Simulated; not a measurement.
# How long does r²SCAN take for C2HKS?

C2HKS (SMILES [CH][C][S].[K]) has 5 atoms, and is taken here as neutral and with spin multiplicity 3, which need not be its ground state. A run at the r²SCAN-D4/def2-SVP level (75 basis functions) took 9.6 s, on 1 thread of an Arm Neoverse V2. Every run below took under ten seconds.

Neighbour distances: C–S 1.67 Å, C–C 1.25 Å, C–H 1.06 Å. No bond of normal length joins C2HS and K, which come within 3.57 Å. Single points, computed with an electronic-structure code. Settings: unrestricted. Hardware for each run: 1 thread of an Arm Neoverse V2.

| Method | Basis | Energy (hartree) | Wall time | Notes |
| --- | --- | --- | --- | --- |
| r²SCAN-D4 | def2-SVP (75 functions) | −1074.42970 | 9.6 s | no search from other starts |
| HF | STO-3G (33 functions) | −1061.52658 | 0.78 s |  |

No ratio is drawn from the two times, since the runs differ in settings. ⟨S²⟩ of the unrestricted determinant reaches 2.74, against 2.00 for a pure spin state.

The r²SCAN-D4/def2-SVP run was launched with `dft run input.yaml --threads 1 --pin off --max-ram 2610MiB --events-out events.jsonl --progress --plain --runs-dir runs`.

Each time is the wall time of a single run on a shared host, where other jobs can slow it. The program was a development build of December 2026, and later builds may differ in speed. Unless noted, its times include a search for a lower state from other starts. The results hold for the settings shown, and need not be converged.
